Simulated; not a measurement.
# The cost of calculations on AlSiNH5ClF

AlSiNH5ClF has 10 atoms, and is taken here with a charge of +1 and with spin multiplicity 1. A run at the CCSD(T)/def2-SVP level (107 basis functions) took 8.1 s, on 2 threads of an Intel Xeon 6975P-C (Granite Rapids). Every run below took under ten seconds.

Neighbour distances include: Si–Cl 2.13 Å, Al–Cl 2.47 Å, Al–F 1.65 Å, Si–N 1.82 Å. Single points, computed with an electronic-structure code. Each one ran with 2 threads of an Intel Xeon 6975P-C (Granite Rapids).

| Method | Basis | Energy (hartree) | Correlation energy (hartree) | Wall time | Notes |
| --- | --- | --- | --- | --- | --- |
| MP2 | def2-TZVPP (258 functions) | −1148.05929 | −0.84688 | 7.2 s | 17 frozen orbitals |
| CCSD(T) | def2-SVP (107 functions) | −1147.37698 | −0.71040 | 8.1 s | 17 frozen orbitals |

No cost ratio is given, since the runs differ in settings.

Another geometry was used too. Neighbour distances include: Si–Cl 2.10 Å, Al–Cl 2.25 Å, Al–F 1.63 Å, Si–N 1.81 Å. Single point, computed with an electronic-structure code. Settings: def2-SVP (107 functions); no search from other starts. r²SCAN-D4 took 1.4 s on 2 threads of an Intel Xeon 6975P-C (Granite Rapids). Result: energy −1149.05322 hartree, HOMO–LUMO gap 6.30 eV.

The CCSD(T)/def2-SVP run was launched with `dft run input.yaml --threads 2 --pin off --max-ram 4350MiB --events-out events.jsonl --progress --plain --runs-dir runs`.

Times are wall-clock times, each measured once on a host shared with other jobs, which makes it rough. The times of the program are those of a development build of December 2026. Unless noted, its times include a search for a lower state from other starts. Results belong to these settings; their convergence is not shown here.
